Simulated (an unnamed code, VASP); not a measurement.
# How long does r²SCAN take for Rb2VCl4?

The system is a crystal of composition Rb2VCl4. A run at the r²SCAN level (7 atoms, 5×5×5 k mesh) finished in 9.9 min in VASP, with 1 MPI rank on an Intel Xeon.

Starting cell: 7 atoms, space group I4/mmm, edges of 5.230, 5.230 and 8.830 Å, angles of 72.8°, 72.8° and 90°, 31.33 Å³ per atom. Relaxation of cell and atoms, computed with the unnamed code. Further output: fields on a grid. Settings: plane waves to 420 eV with PAW; a 4×4×4 k mesh; no spin polarisation; PBEsol. Result: relaxed volume 22.76 Å³/atom, no gap.

Another cell: 7 atoms, space group I4/mmm, edges of 5.202, 5.202 and 8.784 Å, angles of 72.8°, 72.8° and 90°, 30.83 Å³ per atom. Single point with forces and stress, computed with VASP 6.6.1. Settings: plane waves to 550 eV with PAW (Cl, Rb_sv, V_sv); a 5×5×5 k mesh; no spin polarisation. r²SCAN took 9.9 min with 1 MPI rank on an Intel Xeon. Result: no gap, pressure 9.6 GPa, largest force 1.217 eV/Å.

The forces show that the atoms are well away from equilibrium. The time of r²SCAN includes a first step with PBE, which took 3.1 min.

Each step of the r²SCAN run was launched with `mpirun -np 1 vasp_std > vasp.out`.

Times are wall-clock times, each measured once on a host shared with other jobs, which makes it rough. The unnamed code was a development build of December 2026. The results hold for the settings shown, and need not be converged.
